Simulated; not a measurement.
What B3LYP5 and PBE0 cost for C2H3Cl3Si

C2H3Cl3Si has 9 atoms, and is taken here with a charge of +1 and with spin multiplicity 2. A run at the PBE0/def2-SVPD level (169 basis functions) finished in 32 s, on 2 threads of an Arm Neoverse V1. Every run below took under five minutes.

Neighbour distances: Si–Cl 2.04 Å, Si–C 1.84 Å, C–C 1.33 Å, C–H 1.09 Å. Single point, computed with an electronic-structure code. Settings: aug-pcseg-2 (361 functions); unrestricted. B3LYP5 took 2.2 min on 4 threads of an Arm Neoverse V2. Result: energy −1747.75089 hartree.

Another geometry was used too. Neighbour distances: Si–Cl 2.05 Å, Si–C 1.84 Å, C–C 1.34 Å, C–H 1.10 Å. Single point, computed with an electronic-structure code. Settings: def2-SVPD (169 functions); unrestricted. PBE0 took 32 s on 2 threads of an Arm Neoverse V1. Result: energy −1746.63499 hartree.

The PBE0/def2-SVPD run was launched with:
    dft run input.yaml --threads 2 --pin off --max-ram 5220MiB --events-out events.jsonl --progress --plain --runs-dir runs

Times are wall-clock times, each measured once on a shared host, where other jobs can slow it. The program was a development build of December 2026, and later builds may differ in speed. Unless noted, its times include a search for a lower state from other starts. The results hold for the settings shown, and need not be converged.
